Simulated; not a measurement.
# What PBE and RPA@PBE cost for Ti2S5

Ti2S5 has 7 atoms, and is taken here with a charge of −1 and with spin multiplicity 2. A run at the RPA@PBE/def2-SVPD level (203 basis functions) finished in 18 s, on 4 threads of an Arm Neoverse V1, building on an earlier run. Every run below took under five minutes.

Neighbour distances: Ti–Ti 2.93 Å, Ti–S 2.13 to 2.33 Å, S–S 2.15 Å. Single points, computed with an electronic-structure code. Settings: unrestricted; started from an earlier run. Each run used 4 threads of an Arm Neoverse V1.

| Method | Basis | Energy (hartree) | Correlation energy (hartree) | Wall time | Notes |
| --- | --- | --- | --- | --- | --- |
| PBE-D4 | def2-SVP (152 functions) | −3688.18392 | – | 27 s |  |
| r²SCAN-D4 | def2-TZVPD (326 functions) | −3690.18907 | – | 49 s | no search from other starts |
| PBE0-D4 | def2-TZVPD (326 functions) | −3689.26130 | – | 65 s | no search from other starts |
| MP2 | def2-SVPD (203 functions) | −3685.28347 | −1.30656 | 20 s | 35 frozen orbitals; no search from other starts |
| RPA@PBE | def2-SVPD (203 functions) | −3685.87967 | −2.09101 | 18 s | 35 frozen orbitals; no search from other starts |

No ratio to PBE-D4/def2-SVP is drawn for the higher levels, since the runs differ in settings.

The RPA@PBE/def2-SVPD run was launched with `dft run in.yaml --threads 4 --pin off --events-out ev --progress --plain --max-ram 4787MiB`.

Each time is the wall time of a single run on a host shared with other jobs, which makes it rough. The times of the program are those of a development build of December 2026. Unless noted, its times include a search for a lower state from other starts. Results belong to these settings; their convergence is not shown here.
